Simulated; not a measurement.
# Ta7: results and run times by method

Ta7 has 7 atoms, and is taken here as neutral and with spin multiplicity 2. A run at the MP2/def2-TZVP level (280 basis functions) took 94 s, on 4 threads of an Arm Neoverse V1, building on an earlier run.

Neighbour distances: Ta–Ta 2.52 to 4.23 Å. Single points, computed with an electronic-structure code. Settings: def2-TZVP (280 functions); unrestricted; no search from other starts; core potential; started from an earlier run. Each run used 4 threads of an Arm Neoverse V1.

| Method | Energy (hartree) | Correlation energy (hartree) | Dipole (D) | Wall time | Notes |
| --- | --- | --- | --- | --- | --- |
| PBE-D4 | −399.27343 | – | 1.71 | 82 s | also forces |
| r²SCAN-D4 | −399.14922 | – | – | 2.9 min |  |
| B3LYP-D4 | −399.01850 | – | – | 3.6 min |  |
| PBE0-D4 | −398.84461 | – | – | 95 s |  |
| MP2 | −396.84044 | −2.61059 | – | 94 s | no frozen orbitals |

No ratio to PBE-D4 is drawn for the higher levels, since the runs differ in settings. ⟨S²⟩ of the unrestricted determinant reaches 7.79, against 0.75 for a pure spin state.

The MP2 run was launched with `dft run in.yaml --threads 4 --pin off --events-out ev --progress --plain --max-ram 4787MiB`.

Each time is the wall time of a single run on a shared host, where other jobs can slow it. The program was a development build of December 2026, and later builds may differ in speed. Results belong to these settings; their convergence is not shown here.
